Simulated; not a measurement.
# C2H3OSi at 6 levels of theory: results, times and hardware

C2H3OSi has 7 atoms, and is taken here with a charge of +1 and with spin multiplicity 1. A run at the CCSD(T)/def2-TZVPP level (177 basis functions) finished in 45 s, on 2 threads of an Arm Neoverse V1. Every run below took under a minute.

Neighbour distances include: Si–O 1.58 Å, Si–C 1.83 Å, C–C 1.29 Å, O–H 0.96 Å. Single points, computed with an electronic-structure code. Settings: def2-TZVPP (177 functions). Each run used 2 threads of an Arm Neoverse V1.

| Method | Energy (hartree) | Correlation energy (hartree) | HOMO–LUMO gap (eV) | Wall time | Notes |
| --- | --- | --- | --- | --- | --- |
| PBE-D4 | −442.12272 | – | – | 2.0 s |  |
| r²SCAN-D4 | −442.33270 | – | – | 4.1 s |  |
| B3LYP-D4 | −442.47529 | – | – | 3.2 s |  |
| PBE0-D4 | −442.14287 | – | 3.98 | 3.1 s |  |
| ωB97M-V | −442.37056 | – | – | 9.0 s |  |
| CCSD(T) | −441.69570 | −0.68299 | – | 45 s | 8 frozen orbitals |

With matching settings and hardware, r²SCAN-D4 took about 2.1 times as long as PBE-D4, ωB97M-V about 4.6 times and CCSD(T) about 23 times.

The CCSD(T) run was launched with `dft run in.yaml --threads 2 --pin off --events-out ev --progress --plain --max-ram 4352MiB`.

Times are wall-clock times, each measured once on a host shared with other jobs, which makes it rough. The program was a development build of December 2026, and later builds may differ in speed. Unless noted, its times include a search for a lower state from other starts. Results belong to these settings; their convergence is not shown here.
